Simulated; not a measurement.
# Timings for CoSn23O48: PBEsol and HSE06

The system is a supercell of composition CoSn23O48 with a charge of +1 per cell. A run at the HSE06 level (72 atoms, 1×1×1 shifted k mesh) took 44 s, on one NVIDIA GB200 GPU and 8 threads of an Arm Neoverse V2.

Cell: 72 atoms, edges of 9.538, 9.538 and 9.636 Å, angles of 90°, 12.18 Å³ per atom. Single point with forces, populations and analysis of states, computed with an electronic-structure code. Settings: plane waves to 420 eV with PAW; a 1×1×1 shifted k mesh; no spin polarisation; symmetry off. HSE06 took 44 s on one NVIDIA GB200 GPU and 8 threads of an Arm Neoverse V2. Result: gap 0.59 eV, largest force 0.422 eV/Å.

Starting cell: 72 atoms, edges of 9.538, 9.538 and 9.636 Å, angles of 90°, 12.18 Å³ per atom. Its atoms' positions may differ from those above. Relaxation of the atoms, run with an electronic-structure code. Further output: populations. Settings: plane waves to 420 eV with PAW; a 1×1×1 shifted k mesh; spin-polarised; symmetry off. PBEsol took 20 s on one NVIDIA GB300 GPU and 8 threads of an Arm Neoverse V2. Result: gap 0.13 eV, net moment 2.00 μB.

The HSE06 run was launched with `dft run in.yaml --threads 8 --pin off --max-ram 118750MiB --runs-dir r --events-out ev --progress --plain --backend cuda --devices 0, --max-vram 170GiB`.

Each time is the wall time of a single run on a host shared with other jobs, which makes it rough. Other jobs may have used the GPU too. The program was a development build of December 2026, and later builds may differ in speed. With spin, its times can include a search for a lower state. Gaps lie between the cell's highest filled and lowest empty level on the k mesh. Results belong to these settings; their convergence is not shown here.
